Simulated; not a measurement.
# What PBEsol and r²SCAN cost for Rb2ScAuI6

The system is a crystal of composition Rb2ScAuI6. A run at the r²SCAN level (10 atoms, 4×4×4 k mesh) finished in 90 s, on 2 threads of an Arm Neoverse N1. Every run below took under five minutes.

Cell: 10 atoms, space group Fm-3m, edges of 8.384 Å, angles of 60°, 41.67 Å³ per atom. Single points with forces and stress, computed with an electronic-structure code. Settings: a 4×4×4 k mesh; no spin polarisation.
- PBEsol (plane waves to 420 eV with PAW): 9.3 s on 2 threads of an Arm Neoverse V2; gap 0.94 eV, pressure −1.5 GPa, largest force 0.043 eV/Å
- r²SCAN (plane waves to 500 eV with PAW; also Bader charges and fields on a grid): 90 s on 2 threads of an Arm Neoverse N1; gap 1.43 eV, pressure −0.5 GPa, largest force 0.009 eV/Å

No ratio is drawn from the two times, since the runs differ in hardware and settings.

The r²SCAN run was launched with `dft run input.yaml --threads 2 --pin off --max-ram 4096MiB --backend cpu --events-out ev --progress --plain --runs-dir out`.

Each time is the wall time of a single run on a host shared with other jobs, which makes it rough. The program was a development build of December 2026, and later builds may differ in speed. Gaps are read on the k mesh, which can miss the band edges. Results belong to these settings; their convergence is not shown here.
